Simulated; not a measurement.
# Timings for CuNH6O3: PBE, PBE0 and more

CuNH6O3 has 11 atoms, and is taken here as neutral and with spin multiplicity 1. A run at the PBE0-D4/def2-TZVPD level (259 basis functions) took 4.8 s, on 4 threads of an Arm Neoverse V2. Every run below took under a minute.

Neighbour distances: Cu–O 1.92 to 1.93 Å, Cu–N 2.09 Å, O–H 0.96 to 0.97 Å, N–H 1.01 to 1.02 Å. Single points, computed with an electronic-structure code. Settings: def2-TZVPD (259 functions); no search from other starts. Each one ran with 4 threads of an Arm Neoverse V2.

| Method | Energy (hartree) | HOMO–LUMO gap (eV) | Wall time | Notes |
| --- | --- | --- | --- | --- |
| PBE-D4 | −1924.15926 | 0.89 | 2.8 s | started from an earlier run |
| PBE0-D4 | −1924.11575 | 3.47 | 4.8 s |  |
| ωB97M-V | −1924.46528 | 7.95 | 14 s | started from an earlier run |

No ratio to PBE-D4 is drawn for PBE0-D4 or ωB97M-V, because of different settings or a start from an earlier run.

The PBE0-D4 run was launched with `dft run in.yaml --threads 4 --pin off --events-out ev --progress --plain --max-ram 4787MiB`.

Times are wall-clock times, each measured once on a host shared with other jobs, which makes it rough. The times of the program are those of a development build of December 2026. The results hold for the settings shown, and need not be converged.
